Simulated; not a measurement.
# MgO at 2 levels of theory: results, times and hardware

The system is a periodic cell of composition MgO. A run at the HSE06 level (64 atoms, 1×1×1 shifted k mesh) needed 18 s, on one NVIDIA GB300 GPU and 8 threads of an Arm Neoverse V2.

Cell: 64 atoms, space group P1, edges of 8.429, 8.429 and 8.732 Å, angles of 90°, 9.69 Å³ per atom. Single points with forces, populations and analysis of states, computed with an electronic-structure code. Settings: plane waves to 420 eV with PAW; a 1×1×1 shifted k mesh; no spin polarisation; symmetry off. Each one ran with one NVIDIA GB300 GPU and 8 threads of an Arm Neoverse V2.

| Method | Gap (eV) | Largest force (eV/Å) | Wall time | Notes |
| --- | --- | --- | --- | --- |
| PBEsol | 4.79 | 3.871 | 3.5 s | also stress |
| HSE06 | 6.59 | 3.936 | 18 s |  |

No ratio is drawn from the two times, since the runs differ in settings. From PBEsol to HSE06 the gap goes from 4.79 to 6.59 eV. The forces show that the atoms are well away from equilibrium.

Times are wall-clock times, each measured once on a shared host, where other jobs can slow it. Other jobs may have used the GPU too. The program was a development build of December 2026, and later builds may differ in speed. Gaps are read on the k mesh, which can miss the band edges. The 1×1×1 mesh is coarse, and a denser one would cost more. The results hold for the settings shown, and need not be converged.
